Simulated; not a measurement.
# How long does PBE0 take for Li3?

Li3 has 3 atoms, and is taken here with a charge of +1 and with spin multiplicity 3, which need not be its ground state. A run at the PBE0/def2-TZVP level (42 basis functions) finished in 0.40 s, on 4 threads of an Arm Neoverse V1.

Neighbour distances: Li–Li 2.80 to 2.81 Å. Single points, run with an electronic-structure code. Settings: def2-TZVP (42 functions); unrestricted; no search from other starts. Hardware for each run: 4 threads of an Arm Neoverse V1.
- PBE (started from an earlier run): 0.35 s; energy −22.22551 hartree
- r²SCAN (started from an earlier run): 0.75 s; energy −22.28474 hartree
- PBE0: 0.40 s; energy −22.23999 hartree

No ratio to PBE is drawn for r²SCAN or PBE0, because of different settings or a start from an earlier run.

The PBE0 run was launched with `dft run in.yaml --threads 4 --pin off --events-out ev --progress --plain --max-ram 3916MiB`.

Each time is the wall time of a single run on a host shared with other jobs, which makes it rough. The program was a development build of December 2026, and later builds may differ in speed. The results hold for the settings shown, and need not be converged.
